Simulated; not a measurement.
# Timings for C8H12O2: BLYP, CCSD(T) and more

C8H12O2 (SMILES CC1(C)CCC(=O)CC1=O) has 22 atoms, and is taken here as neutral and with spin multiplicity 1. A run at the CCSD(T)/def2-TZVPP level (478 basis functions) took 56 s, on one NVIDIA H100 GPU and 5 threads of an AMD EPYC 7R13 (Zen 3).

Neighbour distances: C–O 1.20 Å, C–C 1.51 to 1.53 Å, C–H 1.09 to 1.10 Å. Single points, computed with an electronic-structure code. Each run used one NVIDIA H100 GPU and 5 threads of an AMD EPYC 7R13 (Zen 3).

| Method | Basis | Energy (hartree) | Correlation energy (hartree) | HOMO–LUMO gap (eV) | Dipole (D) | Wall time | Notes |
| --- | --- | --- | --- | --- | --- | --- | --- |
| BLYP-D4 | def2-TZVPP (478 functions) | −462.57004 | – | 3.65 | – | 3.6 s |  |
| revPBE-D4 | def2-TZVPP (478 functions) | −462.63663 | – | 3.64 | – | 3.7 s |  |
| B97M-V | def2-TZVPP (478 functions) | −462.68454 | – | 4.36 | – | 5.5 s |  |
| r²SCAN-D4 | def2-TZVPP (478 functions) | −462.45724 | – | 4.11 | 3.74 | 6.0 s | also forces |
| CAM-B3LYP-D4 | def2-TZVPP (478 functions) | −462.50279 | – | 8.90 | – | 4.7 s |  |
| HSE06-D4 | def2-TZVPP (478 functions) | −462.16485 | – | 5.47 | – | 3.8 s |  |
| PBE0-D4 | def2-TZVPP (478 functions) | −462.19174 | – | 6.26 | – | 6.0 s |  |
| B2PLYP | def2-TZVPP (478 functions) | −462.32478 | – | – | – | 4.5 s | 10 frozen orbitals |
| MP2 | def2-QZVPP (930 functions) | −461.77236 | −1.91064 | – | – | 11 s | 10 frozen orbitals |
| RPA@PBE | def2-TZVPP (478 functions) | −462.60077 | −2.86725 | – | – | 11 s | 10 frozen orbitals |
| CCSD(T) | def2-TZVPP (478 functions) | −461.77030 | −1.92891 | – | – | 56 s | 10 frozen orbitals |

No ratio to BLYP-D4/def2-TZVPP is drawn for the higher levels, because of different settings or a GPU on a shared host.

The CCSD(T)/def2-TZVPP run was launched with `dft run in.yaml --threads 5 --pin off --events-out ev --progress --plain --max-ram 66560MiB --backend cuda --devices 0, --max-vram 37GiB`.

Each time is the wall time of a single run on a host shared with other jobs, which makes it rough. Other jobs may have used the GPU too. The program was a development build of December 2026, and later builds may differ in speed. Unless noted, its times include a search for a lower state from other starts. Results belong to these settings; their convergence is not shown here.
